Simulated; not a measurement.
What PBE and CCSD(T) cost for C10H11BOs

C10H11BOs has 23 atoms, and is taken here as neutral and with spin multiplicity 1. A run at the CCSD(T)/def2-SVP level (241 basis functions) needed 12 s, on one NVIDIA H100 GPU and 2 threads of an AMD EPYC 7R13 (Zen 3), building on an earlier run.

Neighbour distances include: Os–C 2.16 to 2.22 Å, Os–B 2.63 Å, C–C 1.43 to 1.46 Å, B–C 1.53 Å. Single points, run with an electronic-structure code. Settings: no search from other starts; core potential. Hardware for each run: one NVIDIA H100 GPU and 2 threads of an AMD EPYC 7R13 (Zen 3).

Method             Basis                       Energy (hartree)  Correlation energy (hartree)  HOMO–LUMO gap (eV)  Dipole (D)  Wall time  Notes
PBE-D4             def2-SVP (241 functions)    −502.50061        –                             4.10                –           7.5 s      started from an earlier run
r²SCAN-D3(BJ)-ATM  def2-mTZVP (278 functions)  −503.17357        –                             –                   3.56        8.5 s      also forces
B3LYP-D4           def2-TZVP (447 functions)   −503.48439        –                             5.67                –           4.2 s      density fitting; started from an earlier run
HSE06-D4           def2-TZVP (447 functions)   −502.92069        –                             5.34                –           6.0 s      density fitting; started from an earlier run
PBE0-D4            def2-SVP (241 functions)    −502.49406        –                             6.21                –           4.9 s      started from an earlier run
MP2                def2-TZVP (447 functions)   −502.00843        −2.24416                      –                   –           10 s       11 frozen orbitals; started from an earlier run
RPA@PBE            def2-TZVP (447 functions)   −502.95861        −3.31828                      –                   –           12 s       11 frozen orbitals; started from an earlier run
CCSD(T)            def2-SVP (241 functions)    −501.27460        −1.97649                      –                   –           12 s       11 frozen orbitals; started from an earlier run

No ratio to PBE-D4/def2-SVP is drawn for the higher levels, because of different settings or a start from an earlier run.

The CCSD(T)/def2-SVP run was launched with:
    dft run in.yaml --threads 2 --pin off --events-out ev --progress --plain --max-ram 32768MiB --backend cuda --devices 0, --max-vram 18GiB

Each time is the wall time of a single run on a shared host, where other jobs can slow it. Other jobs may have used the GPU too. The times of the program are those of a development build of December 2026. Results belong to these settings; their convergence is not shown here.
